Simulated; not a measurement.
# What PBE and PBE0 cost for C18H18O4

C18H18O4 (SMILES COC1OC(OC2OC(C)c3ccccc32)c2ccccc21) has 40 atoms, and is taken here as neutral and with spin multiplicity 3, which need not be its ground state. A run at the PBE0-D4/def2-TZVP level (790 basis functions) needed 17 s, on one NVIDIA H100 GPU and 2 threads of an AMD EPYC 7R13 (Zen 3). Every run below took under a minute.

Neighbour distances: C–O 1.39 to 1.44 Å, C–C 1.39 to 1.52 Å, C–H 1.09 to 1.11 Å. Single points, computed with an electronic-structure code. Settings: def2-TZVP (790 functions); unrestricted; no search from other starts; density fitting. Each one ran with one NVIDIA H100 GPU and 2 threads of an AMD EPYC 7R13 (Zen 3).

| Method | Energy (hartree) | Wall time | Notes |
| --- | --- | --- | --- |
| PBE-D4 | −996.68894 | 11 s | started from an earlier run |
| PBE0-D4 | −996.75160 | 17 s |  |

No cost ratio is given, since the runs differ in settings.

The PBE0-D4 run was launched with `dft run in.yaml --threads 2 --pin off --events-out ev --progress --plain --max-ram 32768MiB --backend cuda --devices 0, --max-vram 18GiB`.

Each time is the wall time of a single run on a host shared with other jobs, which makes it rough. Other jobs may have used the GPU too. The times of the program are those of a development build of December 2026. The results hold for the settings shown, and need not be converged.
